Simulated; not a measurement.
# CH9FOSi2 at 2 levels of theory: results, times and hardware

CH9FOSi2 has 14 atoms, and is taken here as neutral and with spin multiplicity 1. A geometry optimisation at the B3LYP/6-31G* level (101 basis functions) took 80 s, on 2 threads of an Intel Xeon Platinum 8259CL (Cascade Lake).

Neighbour distances at the start include: Si–Si 2.35 Å, Si–O 1.73 Å, C–O 1.43 Å, Si–H 1.48 to 1.50 Å. No bond of normal length joins CH8OSi2 and HF, which come within 2.26 Å. Geometry optimisation, computed with an electronic-structure code. Settings: 6-31G* (101 functions). B3LYP took 80 s on 2 threads of an Intel Xeon Platinum 8259CL (Cascade Lake). Result: energy −797.58636 hartree, dipole 3.10 D.

Neighbour distances at the start include: Si–Si 2.26 Å, Si–O 1.68 Å, C–O 1.41 Å, Si–H 1.51 to 1.52 Å. No bond of normal length joins CH8OSi2 and HF, which come within 1.78 Å. Geometry optimisation, computed with an electronic-structure code. Settings: def2-SVP (123 functions); unrestricted. PBE-D4 took 43 s on 4 threads of an Arm Neoverse N1. Result: energy −796.68543 hartree, dipole 1.06 D.

The B3LYP/6-31G* run was launched with `dft run input.yaml --threads 2 --pin off --max-ram 3072MiB --backend cpu --events-out ev --progress --plain --runs-dir out`.

Times are wall-clock times, each measured once on a shared host, where other jobs can slow it. The program was a development build of December 2026, and later builds may differ in speed. Unless noted, its times include a search for a lower state from other starts. The results hold for the settings shown, and need not be converged.
